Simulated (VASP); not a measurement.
# BeSn2 at 2 levels of theory: results, times and hardware

The system is a crystal of composition BeSn2. A run at the r²SCAN level (3 atoms, 6×6×4 k mesh) needed 1.9 min in VASP, with 1 MPI rank on an AMD EPYC 7R13 (Zen 3). Every run below took under ten minutes.

Starting cell: 3 atoms, space group P-3m1, edges of 3.957, 3.957 and 4.913 Å, angles of 90°, 90° and 120°, 22.21 Å³ per atom. Relaxation of cell and atoms, run with VASP 6.6.1. Settings: plane waves to 600 eV with PAW (Be, Sn_d); a 12×12×10 k mesh; no spin polarisation. PBE took 5.1 min with 1 MPI rank on an Intel Xeon 6975P-C (Granite Rapids). Result: relaxed volume 22.14 Å³/atom, no gap.

Another cell: 3 atoms, space group P-3m1, edges of 3.850, 3.850 and 5.139 Å, angles of 90°, 90° and 120°, 21.99 Å³ per atom. Single point with forces and stress, run with VASP 6.6.1. Settings: plane waves to 660 eV with PAW (Be, Sn_d); a 6×6×4 k mesh; no spin polarisation. r²SCAN took 1.9 min with 1 MPI rank on an AMD EPYC 7R13 (Zen 3). Result: no gap, pressure 0.3 GPa.

The time of r²SCAN includes a first step with PBE, which took 26 s.

Each step of the r²SCAN run was launched with `mpirun -np 1 vasp_std > vasp.out`.

Each time is the wall time of a single run on a host shared with other jobs, which makes it rough. Results belong to these settings; their convergence is not shown here.
